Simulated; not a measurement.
# Al2Sb: results and run times by method

Al2Sb has 3 atoms, and is taken here as neutral and with spin multiplicity 4, which need not be its ground state. A run at the CCSD(T)/def2-TZVPP level (134 basis functions) finished in 13 s, on 4 threads of an Arm Neoverse V1, building on an earlier run. Every run below took under a minute.

Neighbour distances: Al–Sb 2.60 Å, Al–Al 2.75 Å. Single points, computed with an electronic-structure code. Settings: unrestricted; no search from other starts; core potential; started from an earlier run. Each one ran with 4 threads of an Arm Neoverse V1.

| Method | Basis | Energy (hartree) | Correlation energy (hartree) | Wall time | Notes |
| --- | --- | --- | --- | --- | --- |
| LDA | def2-TZVP (124 functions) | −722.63324 | – | 0.85 s |  |
| PBE-D4 | def2-TZVP (124 functions) | −724.82373 | – | 1.7 s |  |
| r²SCAN-D4 | def2-TZVP (124 functions) | −725.12901 | – | 4.5 s |  |
| HF | def2-TZVP (124 functions) | −723.08498 | – | 2.4 s |  |
| r²SCAN0-D4 | def2-TZVP (124 functions) | −725.08914 | – | 5.5 s |  |
| r²SCANh-D4 | def2-TZVP (124 functions) | −725.11279 | – | 5.5 s |  |
| ωB97M-V | def2-TZVP (124 functions) | −725.00627 | – | 20 s |  |
| MP2 | def2-TZVP (124 functions) | −723.52034 | −0.43535 | 2.1 s | 14 frozen orbitals |
| RPA@PBE | def2-TZVP (124 functions) | −723.70883 | −0.66134 | 3.3 s | 14 frozen orbitals |
| CCSD(T) | def2-TZVPP (134 functions) | −723.54716 | −0.46205 | 13 s | 14 frozen orbitals |

No ratio to PBE-D4/def2-TZVP is drawn for the higher levels, because of different settings or a start from an earlier run.

The CCSD(T)/def2-TZVPP run was launched with `dft run in.yaml --threads 4 --pin off --events-out ev --progress --plain --max-ram 3916MiB`.

Times are wall-clock times, each measured once on a host shared with other jobs, which makes it rough. The program was a development build of December 2026, and later builds may differ in speed. The results hold for the settings shown, and need not be converged.
